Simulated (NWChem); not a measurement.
# How long does PBE0 take for NbNH3O2F?

NbNH3O2F (SMILES [NH2][Nb](=[O])([OH])[F]) has 8 atoms, and is taken here as neutral and with spin multiplicity 1. A run at the PBE0/def2-SVP level (102 basis functions) took 24 s in NWChem, on 1 thread of an AMD EPYC 9R45 (Zen 5). Every run below took under a minute.

Neighbour distances include: Nb–F 1.88 Å, Nb–O 1.69 to 1.90 Å, Nb–N 1.96 Å, O–H 0.96 Å. Single points with forces, computed with NWChem 7.3.0. Settings: def2-SVP (102 functions); core potential. Each one ran with 1 thread of an AMD EPYC 9R45 (Zen 5).

| Method | Energy (hartree) | HOMO–LUMO gap (eV) | Dipole (D) | Wall time |
| --- | --- | --- | --- | --- |
| HF | −361.67307 | 13.74 | 3.39 | 25 s |
| PBE0 | −363.48340 | 7.09 | 3.16 | 24 s |

No cost ratio is given, since the runs differ in settings.

The PBE0 run was launched with `nwchem struct.nw > struct.out`.

Each time is the wall time of a single run on a host shared with other jobs, which makes it rough. Results belong to these settings; their convergence is not shown here.
